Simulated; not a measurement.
Timings for LiAlPN2H: HF and r²SCAN

LiAlPN2H (SMILES [Li][Al-]12[N]=[P+]1[NH]2) has 6 atoms, and is taken here as neutral and with spin multiplicity 1. A run at the r²SCAN-D4/def2-SVP level (78 basis functions) needed 1.2 s, on 2 threads of an Intel Xeon at 2.6 GHz (Ice Lake). Every run below took under ten seconds.

Neighbour distances include: Al–P 2.47 Å, P–N 1.59 to 1.68 Å, Al–N 1.83 to 1.94 Å, Li–Al 2.47 Å. Single points, computed with an electronic-structure code. Each run used 2 threads of an Intel Xeon at 2.6 GHz (Ice Lake).

Method     Basis                    Energy (hartree)  Wall time  Notes
r²SCAN-D4  def2-SVP (78 functions)  −701.02989        1.2 s      no search from other starts
HF         STO-3G (34 functions)    −691.31370        0.14 s

No cost ratio is given, since the runs differ in settings.

The r²SCAN-D4/def2-SVP run was launched with:
    dft run input.yaml --threads 2 --pin off --max-ram 4350MiB --events-out events.jsonl --progress --plain --runs-dir runs

Times are wall-clock times, each measured once on a host shared with other jobs, which makes it rough. The program was a development build of December 2026, and later builds may differ in speed. Unless noted, its times include a search for a lower state from other starts. Results belong to these settings; their convergence is not shown here.
